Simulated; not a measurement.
# How long does B3LYP take for HfSiH3OClF2?

HfSiH3OClF2 has 9 atoms, and is taken here as neutral and with spin multiplicity 1. A geometry optimisation at the B3LYP-D4/def2-SVP level (125 basis functions) took 79 s, on 2 threads of an Arm Neoverse V1. Every run below took under five minutes.

Neighbour distances at the start include: Hf–Cl 2.52 Å, Hf–Si 3.33 Å, Hf–F 1.98 Å, Hf–O 2.07 Å. Geometry optimisation, run with an electronic-structure code. Settings: def2-SVP (125 functions); core potential. B3LYP-D4 took 79 s on 2 threads of an Arm Neoverse V1. Result: energy −1074.40010 hartree, dipole 2.05 D.

Neighbour distances at the start include: Hf–Cl 2.52 Å, Hf–Si 3.33 Å, Hf–F 1.98 Å, Hf–O 2.07 Å. Geometry optimisation, computed with an electronic-structure code. Settings: def2-SVP (125 functions); core potential. PBE took 28 s on 4 threads of an Arm Neoverse V2. Result: energy −1073.74390 hartree, dipole 2.04 D.

The B3LYP-D4 run was launched with `dft run input.yaml --threads 2 --pin off --max-ram 3072MiB --backend cpu --events-out ev --progress --plain --runs-dir out`.

Times are wall-clock times, each measured once on a host shared with other jobs, which makes it rough. The times of the program are those of a development build of December 2026. Unless noted, its times include a search for a lower state from other starts. The results hold for the settings shown, and need not be converged.
